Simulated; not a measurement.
# The cost of calculations on WH7SCl

WH7SCl has 10 atoms, and is taken here as neutral and with spin multiplicity 1. A geometry optimisation at the B3LYP-D4/def2-SVP level (103 basis functions) took 30 s, on 2 threads of an Intel Xeon Platinum 8488C (Sapphire Rapids).

Neighbour distances at the start: W–S 2.41 Å, W–H 1.67 to 1.73 Å, Cl–H 1.34 Å, S–H 1.36 Å. No bond of normal length joins WH6S and HCl, which come within 2.60 Å. Geometry optimisation, computed with an electronic-structure code. Settings: def2-SVP (103 functions); core potential. B3LYP-D4 took 30 s on 2 threads of an Intel Xeon Platinum 8488C (Sapphire Rapids). Result: energy −929.41972 hartree, dipole 1.38 D.

Neighbour distances at the start: W–S 2.40 Å, W–H 1.66 to 1.72 Å, Cl–H 1.34 Å, S–H 1.36 Å. No bond of normal length joins WH6S and HCl, which come within 2.60 Å. Geometry optimisation, run with an electronic-structure code. Settings: def2-SVP (103 functions); core potential. r²SCAN-D4 took 29 s on 4 threads of an Arm Neoverse V1. Result: energy −929.32483 hartree, dipole 1.26 D.

The B3LYP-D4 run was launched with `dft run input.yaml --threads 2 --pin off --max-ram 3072MiB --backend cpu --events-out ev --progress --plain --runs-dir out`.

Each time is the wall time of a single run on a shared host, where other jobs can slow it. The times of the program are those of a development build of December 2026. Unless noted, its times include a search for a lower state from other starts. The results hold for the settings shown, and need not be converged.
